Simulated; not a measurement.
# NaH2SI: results and run times by method

NaH2SI (SMILES S.[Na][I]) has 5 atoms, and is taken here as neutral and with spin multiplicity 1. A run at the CCSD(T)/def2-SVPD level (96 basis functions) needed 19 s, on 1 thread of an Intel Xeon at 2.7 GHz.

Neighbour distances: Na–I 2.80 Å, S–H 1.32 Å. No bond of normal length joins H2S and NaI, which come within 3.28 Å. Single points, run with an electronic-structure code. Settings: def2-SVPD (96 functions); core potential. Each one ran with 1 thread of an Intel Xeon at 2.7 GHz.

| Method | Energy (hartree) | Correlation energy (hartree) | Wall time | Notes |
| --- | --- | --- | --- | --- |
| PBE-D3(BJ)-ATM | −858.97616 | – | 2.9 s |  |
| SVWN5 | −856.63239 | – | 1.1 s |  |
| B97M-V | −859.12649 | – | 8.7 s |  |
| HF | −857.11184 | – | 1.6 s |  |
| B3LYP | −859.41256 | – | 3.6 s |  |
| PBE0 | −859.05331 | – | 3.3 s |  |
| ωB97M-V | −859.22298 | – | 13 s |  |
| B2PLYP | −858.74714 | – | 6.9 s | 10 frozen orbitals |
| MP2 | −857.40243 | −0.29059 | 2.2 s | 10 frozen orbitals |
| RPA@PBE | −857.57731 | −0.48528 | 6.6 s | 10 frozen orbitals |
| CCSD(T) | −857.44036 | −0.32853 | 19 s | 10 frozen orbitals |

At the same numerical settings on the same kind of machine, ωB97M-V took about 4.4 times as long as PBE-D3(BJ)-ATM, B2PLYP about 2.4 times and RPA@PBE about 2.3 times. No ratio to PBE-D3(BJ)-ATM is drawn for B97M-V, MP2 or CCSD(T), since the runs differ in settings. MP2 gives 88 % of the correlation energy of CCSD(T).

The CCSD(T) run was launched with `dft run run.yaml --threads 1 --pin off --max-ram 2610MiB --events-out events.jsonl --progress --plain --runs-dir runs`.

Times are wall-clock times, each measured once on a host shared with other jobs, which makes it rough. The program was a development build of December 2026, and later builds may differ in speed. Unless noted, its times include a search for a lower state from other starts. The results hold for the settings shown, and need not be converged.
